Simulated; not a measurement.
# How long does RPA@PBE take for GeNHO?

GeNHO has 4 atoms, and is taken here as neutral and with spin multiplicity 1. A run at the RPA@PBE/cc-pVDZ level (60 basis functions) took 13 s, on 1 thread of an AMD EPYC 7R13 (Zen 3).

Neighbour distances: Ge–N 1.90 Å, N–O 1.26 Å, N–H 1.03 Å. Single points, run with an electronic-structure code. Settings: cc-pVDZ (60 functions); unrestricted. Each run used 1 thread of an AMD EPYC 7R13 (Zen 3).

| Method | Energy (hartree) | Correlation energy (hartree) | Wall time | Notes |
| --- | --- | --- | --- | --- |
| PBE | −2207.00621 | – | 10 s |  |
| r²SCAN | −2207.36897 | – | 42 s |  |
| HF | −2205.14185 | – | 7.5 s |  |
| B3LYP | −2207.48936 | – | 17 s |  |
| HSE06 | −2207.03588 | – | 18 s |  |
| ωB97M-V | −2207.28987 | – | 46 s |  |
| B2PLYP | −2206.90839 | – | 14 s | 16 frozen orbitals |
| RPA@PBE | −2205.73304 | −0.69336 | 13 s | 16 frozen orbitals |

No ratio to PBE is drawn for the higher levels, because of searches for a lower state. ⟨S²⟩ of the unrestricted determinant reaches 1.02, against 0.00 for a pure spin state.

The RPA@PBE run was launched with `dft run in.yaml --threads 1 --pin off --events-out ev --progress --plain --max-ram 4096MiB --backend cpu`.

Times are wall-clock times, each measured once on a shared host, where other jobs can slow it. The times of the program are those of a development build of December 2026. Unless noted, its times include a search for a lower state from other starts. Results belong to these settings; their convergence is not shown here.
